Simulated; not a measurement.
The cost of calculations on CI4

CI4 (SMILES I[I+][C-](I)I) has 5 atoms, and is taken here as neutral and with spin multiplicity 1. A run at the CCSD(T)/def2-SVP level (118 basis functions) took 1.7 min, on 2 threads of an Intel Xeon at 2.5 GHz (Skylake/Cascade Lake).

Neighbour distances: I–I 2.98 Å, C–I 2.10 to 2.11 Å. Single points, computed with an electronic-structure code. Settings: core potential. Hardware for each run: 2 threads of an Intel Xeon at 2.5 GHz (Skylake/Cascade Lake).

Method   Basis                       Energy (hartree)  Correlation energy (hartree)  HOMO–LUMO gap (eV)  Dipole (D)  Wall time  Notes
PBE0     def2-SVPD (160 functions)   −1228.81047       –                             2.31                5.82        20 s       also forces
MP2      def2-TZVPP (231 functions)  −1226.58575       −2.18581                      –                   –           94 s       17 frozen orbitals
CCSD(T)  def2-SVP (118 functions)    −1225.00029       −0.69400                      –                   –           1.7 min    17 frozen orbitals

No ratio to PBE0/def2-SVPD is drawn for MP2/def2-TZVPP or CCSD(T)/def2-SVP, since the runs differ in settings.

Another geometry was used too. Neighbour distances: I–I 2.87 Å, C–I 2.09 to 2.10 Å. Single point, run with an electronic-structure code. Settings: def2-SVP (118 functions); no search from other starts; core potential. r²SCAN-D4 took 5.4 s on 2 threads of an Intel Xeon at 2.5 GHz (Skylake/Cascade Lake). Result: energy −1229.24748 hartree.

The CCSD(T)/def2-SVP run was launched with:
    dft run input.yaml --threads 2 --pin off --max-ram 4350MiB --events-out events.jsonl --progress --plain --runs-dir runs

Each time is the wall time of a single run on a shared host, where other jobs can slow it. The times of the program are those of a development build of December 2026. Unless noted, its times include a search for a lower state from other starts. Results belong to these settings; their convergence is not shown here.
